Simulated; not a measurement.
What PBE and CCSD(T) cost for Al4

Al4 has 4 atoms, and is taken here with a charge of −1 and with spin multiplicity 4, which need not be its ground state. A run at the CCSD(T)/def2-TZVPPD level (192 basis functions) needed 40 s, on 4 threads of an Arm Neoverse N1, building on an earlier run.

Neighbour distances: Al–Al 2.61 to 2.64 Å. Single points, run with an electronic-structure code. Settings: unrestricted; no search from other starts; started from an earlier run. Each one ran with 4 threads of an Arm Neoverse N1.

Method        Basis                        Energy (hartree)  Correlation energy (hartree)  Wall time  Notes
PBE-D4        def2-TZVPD (172 functions)   −969.22357        –                             4.7 s
B97M-V        def2-TZVPD (172 functions)   −969.50208        –                             17 s
r²SCAN-D4     def2-TZVPD (172 functions)   −969.63695        –                             25 s
HF            def2-TZVPD (172 functions)   −967.64733        –                             22 s
CAM-B3LYP-D4  def2-TZVPD (172 functions)   −969.72155        –                             18 s
HSE06-D4      def2-TZVPD (172 functions)   −969.27501        –                             7.5 s
PBE0-D4       def2-TZVPD (172 functions)   −969.29704        –                             8.0 s
PBE-QIDH      def2-TZVPD (172 functions)   −968.91978        –                             14 s       20 frozen orbitals
MP2           def2-TZVPD (172 functions)   −967.92339        −0.27605                      13 s       20 frozen orbitals
RPA@PBE       def2-TZVPD (172 functions)   −968.13253        −0.53084                      6.5 s      20 frozen orbitals
CCSD(T)       def2-TZVPPD (192 functions)  −967.98695        −0.33947                      40 s       20 frozen orbitals

No ratio to PBE-D4/def2-TZVPD is drawn for the higher levels, because of different settings or a start from an earlier run. ⟨S²⟩ of the unrestricted determinant reaches 4.15, against 3.75 for a pure spin state. The T1 diagnostic reaches 0.066, so coupled cluster is less dependable here than usual.

The CCSD(T)/def2-TZVPPD run was launched with:
    dft run in.yaml --threads 4 --pin off --events-out ev --progress --plain --max-ram 3916MiB

Each time is the wall time of a single run on a host shared with other jobs, which makes it rough. The times of the program are those of a development build of December 2026. Results belong to these settings; their convergence is not shown here.
